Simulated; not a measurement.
# How long does B2PLYP take for C6H9BrSi?

C6H9BrSi has 17 atoms, and is taken here with a charge of −1 and with spin multiplicity 2. A run at the B2PLYP/def2-TZVPD level (403 basis functions) took 13 s, on one NVIDIA H100 GPU and 2 threads of an AMD EPYC 7R13 (Zen 3), building on an earlier run. Every run below took under a minute.

Neighbour distances: Si–Br 2.25 Å, Si–C 1.87 Å, C–C 1.34 Å, C–H 1.10 Å. Single points, computed with an electronic-structure code. Settings: def2-TZVPD (403 functions); unrestricted; no search from other starts. Hardware for each run: one NVIDIA H100 GPU and 2 threads of an AMD EPYC 7R13 (Zen 3).
- PBE-D4 (started from an earlier run): 9.0 s; energy −3096.94408 hartree
- PBE0-D4: 19 s; energy −3097.07739 hartree
- B2PLYP (20 frozen orbitals; started from an earlier run): 13 s; energy −3097.04194 hartree

No ratio to PBE-D4 is drawn for PBE0-D4 or B2PLYP, because of different settings or a start from an earlier run. The highest filled level lies above zero in at least one run, where the extra charge is then held only by the finite basis.

The B2PLYP run was launched with `dft run in.yaml --threads 2 --pin off --events-out ev --progress --plain --max-ram 22528MiB --backend cuda --devices 0, --max-vram 18GiB`.

Each time is the wall time of a single run on a host shared with other jobs, which makes it rough. Other jobs may have used the GPU too. The program was a development build of December 2026, and later builds may differ in speed. The results hold for the settings shown, and need not be converged.
